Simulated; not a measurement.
# The cost of calculations on LiSiH4

LiSiH4 (SMILES [Li+].[SiH4]) has 6 atoms, and is taken here with a charge of +1 and with spin multiplicity 1. A run at the CCSD(T)/def2-TZVPPD level (138 basis functions) needed 3.7 s, on 2 threads of an Arm Neoverse V2. Every run below took under ten seconds.

Neighbour distances: Si–H 1.48 to 1.53 Å. No bond of normal length joins Li and SiH4, which come within 2.20 Å. Single points, run with an electronic-structure code. Settings: def2-TZVPPD (138 functions). Hardware for each run: 2 threads of an Arm Neoverse V2.

| Method | Energy (hartree) | Correlation energy (hartree) | HOMO–LUMO gap (eV) | Wall time | Notes |
| --- | --- | --- | --- | --- | --- |
| PBE-D4 | −298.99982 | – | – | 0.90 s |  |
| r²SCAN-D4 | −299.15229 | – | – | 2.1 s |  |
| B3LYP-D4 | −299.22678 | – | – | 1.3 s |  |
| PBE0-D4 | −299.03910 | – | 7.94 | 1.1 s |  |
| ωB97M-V | −299.13958 | – | – | 3.8 s |  |
| CCSD(T) | −298.72300 | −0.21207 | – | 3.7 s | 5 frozen orbitals |

At the same numerical settings on the same kind of machine, ωB97M-V took about 1.8 times as long as r²SCAN-D4, and CCSD(T) about 1.8 times.

The CCSD(T) run was launched with `dft run in.yaml --threads 2 --pin off --events-out ev --progress --plain --max-ram 5222MiB`.

Times are wall-clock times, each measured once on a shared host, where other jobs can slow it. The program was a development build of December 2026, and later builds may differ in speed. Unless noted, its times include a search for a lower state from other starts. The results hold for the settings shown, and need not be converged.
